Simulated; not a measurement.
# Timings for LiSn5: PBE, CCSD(T) and more

LiSn5 has 6 atoms, and is taken here with a charge of +1 and with spin multiplicity 1. A run at the CCSD(T)/def2-SVP level (139 basis functions) needed 85 s, on 4 threads of an Arm Neoverse V1, building on an earlier run. Every run below took under five minutes.

Neighbour distances: Sn–Sn 2.86 to 2.89 Å, Li–Sn 2.97 to 3.28 Å. Single points, run with an electronic-structure code. Settings: no search from other starts; core potential; started from an earlier run. Each run used 4 threads of an Arm Neoverse V1.

| Method | Basis | Energy (hartree) | Correlation energy (hartree) | HOMO–LUMO gap (eV) | Wall time | Notes |
| --- | --- | --- | --- | --- | --- | --- |
| PBE-D4 | def2-TZVP (264 functions) | −1079.03357 | – | 1.43 | 7.5 s | also forces |
| revPBE-D4 | def2-TZVP (264 functions) | −1079.29683 | – | 1.44 | 6.5 s |  |
| r²SCAN-D4 | def2-TZVP (264 functions) | −1079.42939 | – | 1.58 | 14 s |  |
| BHLYP-D4 | def2-TZVP (264 functions) | −1078.67909 | – | 3.71 | 14 s |  |
| PBE0-D4 | def2-TZVP (264 functions) | −1079.05384 | – | 2.60 | 16 s |  |
| PBE-QIDH | def2-TZVP (264 functions) | −1078.06002 | – | – | 23 s | 20 frozen orbitals |
| MP2 | def2-TZVP (264 functions) | −1075.82913 | −1.67981 | – | 21 s | 20 frozen orbitals |
| CCSD(T) | def2-SVP (139 functions) | −1074.70560 | −0.59208 | – | 85 s | 20 frozen orbitals |

No ratio to PBE-D4/def2-TZVP is drawn for the higher levels, since the runs differ in settings.

The CCSD(T)/def2-SVP run was launched with `dft run in.yaml --threads 4 --pin off --events-out ev --progress --plain --max-ram 4787MiB`.

Each time is the wall time of a single run on a host shared with other jobs, which makes it rough. The times of the program are those of a development build of December 2026. The results hold for the settings shown, and need not be converged.
